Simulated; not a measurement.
# Timings for TiHSeF3: PBE0, CCSD(T) and more

TiHSeF3 (SMILES [F][Ti]([F])([F])[SeH]) has 6 atoms, and is taken here as neutral and with spin multiplicity 3, which need not be its ground state. A run at the CCSD(T)/def2-SVP level (110 basis functions) needed 2.1 min, on 2 threads of an Arm Neoverse V1.

Neighbour distances: Ti–Se 2.68 Å, Ti–F 1.76 to 1.86 Å, Se–H 1.47 Å. Single points, computed with an electronic-structure code. Settings: unrestricted. Each run used 2 threads of an Arm Neoverse V1.

| Method | Basis | Energy (hartree) | Correlation energy (hartree) | Wall time | Notes |
| --- | --- | --- | --- | --- | --- |
| MP2 | def2-TZVPP (219 functions) | −3548.88920 | −1.37236 | 64 s | 17 frozen orbitals |
| CCSD(T) | def2-SVP (110 functions) | −3547.78913 | −1.07132 | 2.1 min | 17 frozen orbitals |

No cost ratio is given, since the runs differ in settings.

Another geometry was used too. Neighbour distances: Ti–Se 2.41 Å, Ti–F 1.72 to 1.73 Å, Se–H 1.48 Å. Single point, run with an electronic-structure code. Settings: def2-TZVPD (234 functions); unrestricted. PBE0 took 84 s on 2 threads of an Arm Neoverse V1. Result: energy −3550.66301 hartree.

The CCSD(T)/def2-SVP run was launched with `dft run input.yaml --threads 2 --pin off --max-ram 5220MiB --events-out events.jsonl --progress --plain --runs-dir runs`.

Each time is the wall time of a single run on a host shared with other jobs, which makes it rough. The program was a development build of December 2026, and later builds may differ in speed. Unless noted, its times include a search for a lower state from other starts. The results hold for the settings shown, and need not be converged.
